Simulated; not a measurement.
# What PBE and HSE06 cost for Ga3Bi2P

The system is a crystal of composition Ga3Bi2P. A run at the HSE06 level (6 atoms, 4×4×4 k mesh) needed 72 s, on 4 threads of an Arm Neoverse V2. Every run below took under five minutes.

Cell: 6 atoms, space group I-4m2, edges of 9.608 Å, angles of 154.4°, 154.4° and 36.6°, 27.66 Å³ per atom. Single points with forces and stress, run with an electronic-structure code. Settings: no spin polarisation.

| Method | Basis | k mesh | Gap (eV) | Pressure (GPa) | Largest force (eV/Å) | Wall time | Hardware | Notes |
| --- | --- | --- | --- | --- | --- | --- | --- | --- |
| PBE | PAW, 420 eV | 8×8×8 | none | 2.1 | 0.134 | 28 s | 2 threads, Arm Neoverse V1 | also bands on a path |
| r²SCAN | PAW, 500 eV | 8×8×8 | none | 0.0 | 0.002 | 39 s | 2 threads, Arm Neoverse V1 |  |
| HSE06 | PAW, 420 eV | 4×4×4 | none | 0.2 | 0.016 | 72 s | 4 threads, Arm Neoverse V2 |  |

No ratio to PBE is drawn for r²SCAN or HSE06, since the runs differ in hardware or settings.

The HSE06 run was launched with `dft run input.yaml --threads 4 --pin off --max-ram 4608MiB --backend cpu --events-out ev --progress --plain --runs-dir out`.

Each time is the wall time of a single run on a shared host, where other jobs can slow it. The times of the program are those of a development build of December 2026. The 4×4×4 mesh is coarse, and a denser one would cost more. The results hold for the settings shown, and need not be converged.
